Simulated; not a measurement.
# How long does HSE06 take for CuSi215?

The system is a supercell of composition CuSi215. A run at the HSE06 level (216 atoms, 1×1×1 shifted k mesh) finished in 8.9 min, on one NVIDIA GB200 GPU and 8 threads of an Arm Neoverse V2. Every run below took under ten minutes.

Cell: 216 atoms, edges of 16.298 Å, angles of 90°, 20.04 Å³ per atom. Single point with forces, populations and analysis of states, computed with an electronic-structure code. Settings: plane waves to 420 eV with PAW; a 1×1×1 shifted k mesh; spin-polarised; symmetry off. HSE06 took 8.9 min on one NVIDIA GB200 GPU and 8 threads of an Arm Neoverse V2. Result: largest force 0.411 eV/Å.

At one k point in this cell, the results of HSE06 may be off.

Starting cell: 216 atoms, edges of 16.298 Å, angles of 90°, 20.04 Å³ per atom. Its atoms' positions may differ from those above. Relaxation of the atoms, run with an electronic-structure code. Further output: populations. Settings: plane waves to 420 eV with PAW; a 1×1×1 shifted k mesh; spin-polarised; symmetry off. PBEsol took 23 s on one NVIDIA GB200 GPU and 8 threads of an Arm Neoverse V2. Result: gap 0.11 eV, net moment 0.99 μB.

The HSE06 run was launched with `dft run in.yaml --threads 8 --pin off --max-ram 118750MiB --runs-dir r --events-out ev --progress --plain --backend cuda --devices 0, --max-vram 170GiB`.

Each time is the wall time of a single run on a shared host, where other jobs can slow it. Other jobs may have used the GPU too. The program was a development build of December 2026, and later builds may differ in speed. With spin, its times can include a search for a lower state. Gaps lie between the cell's highest filled and lowest empty level on the k mesh. Results belong to these settings; their convergence is not shown here.
